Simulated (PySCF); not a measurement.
# What KT2 and PBE0 cost for C4H11ClSi

C4H11ClSi (SMILES CCC[SiH2]CCl) has 17 atoms, and is taken here as neutral and with spin multiplicity 1. An NMR calculation at the PBE0/pcSseg-1 level (171 basis functions) needed 45 s in PySCF, on 1 thread of an Arm Neoverse N1. Every run below took under a minute.

Neighbour distances include: C–Cl 1.79 Å, Si–C 1.89 to 1.90 Å, C–C 1.52 to 1.53 Å, Si–H 1.49 to 1.50 Å. NMR calculations, run with PySCF 2.14.0 (with in-house routines). Settings: pcSseg-1 (171 functions); density fitting. Hardware for each run: 1 thread of an Arm Neoverse N1.
- KT2: 49 s; mean C shielding 161.3 ppm, mean H shielding 29.21 ppm, HOMO–LUMO gap 5.87 eV
- PBE0 (continuum solvent, chloroform; also field gradients): 45 s; mean C shielding 164.1 ppm, mean H shielding 29.30 ppm, HOMO–LUMO gap 8.39 eV

No ratio is drawn from the two times, since the runs differ in settings.

Times are wall-clock times, each measured once on a shared host, where other jobs can slow it. The results hold for the settings shown, and need not be converged.
